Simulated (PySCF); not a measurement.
C8H9F3 at 2 levels of theory: results, times and hardware

C8H9F3 (SMILES C=C(C=CC)C(=C)C(F)(F)F) has 20 atoms, and is taken here as neutral and with spin multiplicity 1. An NMR calculation at the PBE0/pcSseg-1 level (232 basis functions) finished in 39 s in PySCF, on 2 threads of an Intel Xeon Platinum 8488C (Sapphire Rapids).

Neighbour distances: C–F 1.33 to 1.34 Å, C–C 1.33 to 1.51 Å, C–H 1.09 to 1.10 Å. NMR calculations, run with PySCF 2.14.0 (with in-house routines). Settings: density fitting. Each one ran with 2 threads of an Intel Xeon Platinum 8488C (Sapphire Rapids).

Method    Basis                     Mean C shielding (ppm)  Mean H shielding (ppm)  HOMO–LUMO gap (eV)  Wall time  Notes
PBE0      pcSseg-1 (232 functions)  61.5                    26.74                   5.70                39 s       also field gradients and fields on a grid
mPW1PW91  pcSseg-2 (522 functions)  57.1                    26.76                   5.64                1.9 min

No cost ratio is given, since the runs differ in settings.

Times are wall-clock times, each measured once on a shared host, where other jobs can slow it. The results hold for the settings shown, and need not be converged.
